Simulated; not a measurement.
# How long does r²SCAN take for BaF2?

The system is a crystal of composition BaF2. A relaxation of cell and atoms at the r²SCAN level (6 atoms, 4×4×6 k mesh) took 7.3 min, on 1 thread of an Arm Neoverse V1. Every run below took under ten minutes.

Starting cell: 6 atoms, space group Pnnm, edges of 5.684, 5.901 and 3.776 Å, angles of 90°, 21.11 Å³ per atom. Relaxation of cell and atoms, run with an electronic-structure code. Settings: plane waves to 500 eV with PAW; a 4×4×6 k mesh; no spin polarisation. r²SCAN took 7.3 min on 1 thread of an Arm Neoverse V1. Result: relaxed volume 19.80 Å³/atom, gap 7.41 eV.

Starting cell: 6 atoms, space group Pnnm, edges of 5.477, 5.735 and 3.680 Å, angles of 90°, 19.26 Å³ per atom. Relaxation of cell and atoms, run with an electronic-structure code. Settings: plane waves to 420 eV with PAW; a 4×4×6 k mesh; no spin polarisation. LDA took 2.6 min on 1 thread of an Arm Neoverse V1. Result: relaxed volume 18.40 Å³/atom, gap 6.77 eV.

The r²SCAN run was launched with `dft run input.yaml --threads 1 --pin off --max-ram 2560MiB --backend cpu --events-out ev --progress --plain --runs-dir out`.

Each time is the wall time of a single run on a host shared with other jobs, which makes it rough. The program was a development build of December 2026, and later builds may differ in speed. Gaps are read on the k mesh, which can miss the band edges. The results hold for the settings shown, and need not be converged.
